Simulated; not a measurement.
# What PBE and CCSD(T) cost for Si2H2F4

Si2H2F4 (SMILES F[SiH](F)[SiH](F)F) has 8 atoms, and is taken here as neutral and with spin multiplicity 1. A run at the CCSD(T)/def2-TZVPP level (236 basis functions) finished in 2.1 min, on 4 threads of an AMD EPYC 7B13 (Zen 3). Every run below took under five minutes.

Neighbour distances: Si–Si 2.36 Å, Si–F 1.59 Å, Si–H 1.48 Å. Single points, computed with an electronic-structure code. Each one ran with 4 threads of an AMD EPYC 7B13 (Zen 3).

| Method | Basis | Energy (hartree) | Correlation energy (hartree) | HOMO–LUMO gap (eV) | Dipole (D) | Wall time | Notes |
| --- | --- | --- | --- | --- | --- | --- | --- |
| PBE-D4 | def2-TZVPP (236 functions) | −979.34719 | – | 5.53 | 1.69 | 1.8 s | also forces |
| r²SCAN-D4 | def2-TZVPP (236 functions) | −979.81240 | – | 6.14 | 1.74 | 3.4 s | also forces |
| B3LYP-D4 | def2-TZVPP (236 functions) | −980.07603 | – | 7.38 | 1.87 | 3.5 s | also forces |
| PBE0-D4 | def2-TZVPP (236 functions) | −979.40195 | – | 7.75 | – | 2.1 s |  |
| ωB97X-V | def2-TZVPP (236 functions) | −979.79661 | – | 12.20 | – | 5.0 s |  |
| B2PLYP | def2-TZVPP (236 functions) | −979.58339 | – | – | – | 4.0 s | 14 frozen orbitals |
| MP2 | def2-QZVPP (428 functions) | −978.64318 | −1.33972 | – | – | 13 s | 14 frozen orbitals |
| CCSD(T) | def2-TZVPP (236 functions) | −978.54331 | −1.27837 | – | – | 2.1 min | 14 frozen orbitals |

With matching settings and hardware, r²SCAN-D4/def2-TZVPP took about 1.9 times as long as PBE-D4/def2-TZVPP, and B3LYP-D4/def2-TZVPP about 2.0 times. No ratio to PBE-D4/def2-TZVPP is drawn for the other higher levels, since the runs differ in settings.

The CCSD(T)/def2-TZVPP run was launched with `dft run in.yaml --threads 4 --pin off --events-out ev --progress --plain --max-ram 10444MiB`.

Each time is the wall time of a single run on a shared host, where other jobs can slow it. The program was a development build of December 2026, and later builds may differ in speed. Unless noted, its times include a search for a lower state from other starts. Results belong to these settings; their convergence is not shown here.
